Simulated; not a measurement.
Timings for C2HClO: SVWN5, MP2 and more

C2HClO has 5 atoms, and is taken here with a charge of −1 and with spin multiplicity 2. A run at the MP2/def2-SVPD level (98 basis functions) took 7.5 s, on 1 thread of an Intel Xeon Platinum 8488C (Sapphire Rapids). Every run below took under ten seconds.

Neighbour distances: C–Cl 1.75 Å, C–O 1.16 Å, C–C 1.30 Å, C–H 1.07 Å. Single points, run with an electronic-structure code. Settings: unrestricted. Each one ran with 1 thread of an Intel Xeon Platinum 8488C (Sapphire Rapids).

Method  Basis                     Energy (hartree)  Correlation energy (hartree)  Wall time  Notes
SVWN5   def2-SVPD (98 functions)  −609.24285        –                             5.1 s
HF      def2-SVPD (98 functions)  −610.35158        –                             6.9 s
B3LYP   6-31G* (66 functions)     −612.15777        –                             6.6 s
MP2     def2-SVPD (98 functions)  −610.94951        −0.59793                      7.5 s      8 frozen orbitals

No ratio to SVWN5/def2-SVPD is drawn for B3LYP/6-31G* or MP2/def2-SVPD, because of different settings or searches for a lower state. The highest filled level lies above zero in at least one run, where the extra charge is then held only by the finite basis.

The MP2/def2-SVPD run was launched with:
    dft run job.yaml --threads 1 --pin off --max-ram 2610MiB --events-out events.jsonl --progress --plain --runs-dir runs

Each time is the wall time of a single run on a shared host, where other jobs can slow it. The times of the program are those of a development build of December 2026. Unless noted, its times include a search for a lower state from other starts. The results hold for the settings shown, and need not be converged.
